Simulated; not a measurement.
# The cost of calculations on In13Ga3As3P13

The system is a periodic cell of composition In13Ga3As3P13. A run at the HSE06 level (64 atoms, 1×1×1 k mesh) took 40 s, on one NVIDIA H100 GPU and 4 threads of an AMD EPYC 7R13 (Zen 3).

Cell: 64 atoms, space group P1, edges of 11.667 Å, angles of 90°, 24.81 Å³ per atom. Single points with forces, populations and analysis of states, computed with an electronic-structure code. Settings: a 1×1×1 k mesh; no spin polarisation. Each one ran with one NVIDIA H100 GPU and 4 threads of an AMD EPYC 7R13 (Zen 3).
- r²SCAN (plane waves to 500 eV with PAW): 7.1 s; gap 1.01 eV, largest force 0.087 eV/Å
- HSE06 (plane waves to 420 eV with PAW; also fields on a grid): 40 s; gap 1.40 eV, largest force 0.133 eV/Å

No cost ratio is given, since the runs differ in settings.

The HSE06 run was launched with `dft run in.yaml --threads 4 --pin off --max-ram 42750MiB --runs-dir r --events-out ev --progress --plain --backend cuda --devices 0, --max-vram 37GiB`.

Times are wall-clock times, each measured once on a host shared with other jobs, which makes it rough. Other jobs may have used the GPU too. The program was a development build of December 2026, and later builds may differ in speed. Gaps are read on the k mesh, which can miss the band edges. Results belong to these settings; their convergence is not shown here.
